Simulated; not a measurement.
# The cost of calculations on Zr8HO15

The system is a supercell of composition Zr8HO15 with a charge of −1 per cell. A run at the HSE06 level (24 atoms, 1×1×1 shifted k mesh) finished in 48 s, on one NVIDIA H100 GPU and 2 threads of an AMD EPYC 7R13 (Zen 3), building on an earlier run. Every run below took under a minute.

Cell: 24 atoms, edges of 7.357 Å, angles of 121°, 121° and 88.2°, 11.54 Å³ per atom. Single points with forces, run with an electronic-structure code. Settings: a 1×1×1 shifted k mesh; no spin polarisation. Hardware for each run: one NVIDIA H100 GPU and 2 threads of an AMD EPYC 7R13 (Zen 3).

| Method | Basis | Gap (eV) | Largest force (eV/Å) | Wall time | Notes |
| --- | --- | --- | --- | --- | --- |
| PBE | PAW, 550 eV | 1.03 | 0.016 | 30 s |  |
| r²SCAN | PAW, 500 eV | 1.25 | 0.107 | 24 s |  |
| HSE06 | PAW, 420 eV | 1.95 | 0.290 | 48 s | started from an earlier run; also populations and analysis of states |

No ratio to PBE is drawn for r²SCAN or HSE06, since the runs differ in settings. At one k point in this cell, the results of HSE06 may be off. A busy host probably lengthened the runs of r²SCAN and HSE06.

Each time is the wall time of a single run on a shared host, where other jobs can slow it. Other jobs may have used the GPU too. The times of the program are those of a development build of December 2026. Gaps lie between the cell's highest filled and lowest empty level on the k mesh. The 1×1×1 mesh is coarse, and a denser one would cost more. Results belong to these settings; their convergence is not shown here.
